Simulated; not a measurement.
# CH6AlFSSi at 3 levels of theory: results, times and hardware

CH6AlFSSi (SMILES [F][Al]([SH])[CH2][SiH3]) has 11 atoms, and is taken here as neutral and with spin multiplicity 3, which need not be its ground state. A run at the ωB97X-V/def2-TZVPP level (272 basis functions) finished in 78 s, on 4 threads of an Arm Neoverse V1. Every run below took under five minutes.

Neighbour distances include: Al–S 2.17 Å, Al–F 1.65 Å, Si–C 1.87 Å, Al–C 1.93 Å. Single points, run with an electronic-structure code. Each one ran with 4 threads of an Arm Neoverse V1.

| Method | Basis | Energy (hartree) | Dipole (D) | Wall time | Notes |
| --- | --- | --- | --- | --- | --- |
| HF | def2-SVP (112 functions) | −1068.70189 | 6.22 | 1.2 s | restricted open-shell; no search from other starts; also forces |
| B97 | pcseg-2 (246 functions) | −1071.52908 | – | 61 s | unrestricted; density fitting |
| ωB97X-V | def2-TZVPP (272 functions) | −1071.48610 | 4.42 | 78 s | unrestricted; also forces |

No ratio to HF/def2-SVP is drawn for B97/pcseg-2 or ωB97X-V/def2-TZVPP, since the runs differ in settings.

The ωB97X-V/def2-TZVPP run was launched with `dft run in.yaml --threads 4 --pin off --events-out ev --progress --plain --max-ram 10444MiB`.

Times are wall-clock times, each measured once on a shared host, where other jobs can slow it. The program was a development build of December 2026, and later builds may differ in speed. Unless noted, its times include a search for a lower state from other starts. The results hold for the settings shown, and need not be converged.
